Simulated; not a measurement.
C5H10FNO: results and run times by method

C5H10FNO (SMILES CNC(=O)C(C)CF) has 18 atoms, and is taken here as neutral and with spin multiplicity 1. A run at the r²SCAN-D4/def2-SVP level (162 basis functions) finished in 2.3 s, on 4 threads of an Arm Neoverse V2. Every run below took under ten seconds.

Neighbour distances include: C–F 1.38 Å, C–O 1.21 Å, C–N 1.35 to 1.44 Å, C–C 1.53 Å. Single points, run with an electronic-structure code. Each one ran with 4 threads of an Arm Neoverse V2.

Method     Basis                     Energy (hartree)  Wall time  Notes
r²SCAN-D4  def2-SVP (162 functions)  −425.84006        2.3 s      no search from other starts
HF         STO-3G (50 functions)     −418.45815        0.20 s

No ratio is drawn from the two times, since the runs differ in settings.

The r²SCAN-D4/def2-SVP run was launched with:
    dft run input.yaml --threads 4 --pin off --max-ram 7830MiB --events-out events.jsonl --progress --plain --runs-dir runs

Times are wall-clock times, each measured once on a shared host, where other jobs can slow it. The program was a development build of December 2026, and later builds may differ in speed. Unless noted, its times include a search for a lower state from other starts. Results belong to these settings; their convergence is not shown here.
